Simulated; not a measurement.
# Ca6 at 3 levels of theory: results, times and hardware

Ca6 has 6 atoms, and is taken here with a charge of −1 and with spin multiplicity 2. A run at the PBE0/def2-TZVPD level (216 basis functions) took 40 s, on 4 threads of an Arm Neoverse V1, building on an earlier run. Every run below took under five minutes.

Neighbour distances: Ca–Ca 3.60 to 3.96 Å. Single points, computed with an electronic-structure code. Settings: def2-TZVPD (216 functions); unrestricted; no search from other starts; started from an earlier run. Hardware for each run: 4 threads of an Arm Neoverse V1.

| Method | Energy (hartree) | Wall time | Notes |
| --- | --- | --- | --- |
| PBE | −4064.17657 | 22 s | also forces |
| r²SCAN | −4065.25486 | 3.4 min |  |
| PBE0 | −4064.43815 | 40 s |  |

No ratio to PBE is drawn for r²SCAN or PBE0, since the runs differ in settings. The highest filled level lies above zero in at least one run, where the extra charge is then held only by the finite basis. ⟨S²⟩ of the unrestricted determinant reaches 1.78, against 0.75 for a pure spin state.

The PBE0 run was launched with `dft run in.yaml --threads 4 --pin off --events-out ev --progress --plain --max-ram 4787MiB`.

Each time is the wall time of a single run on a shared host, where other jobs can slow it. The program was a development build of December 2026, and later builds may differ in speed. The results hold for the settings shown, and need not be converged.
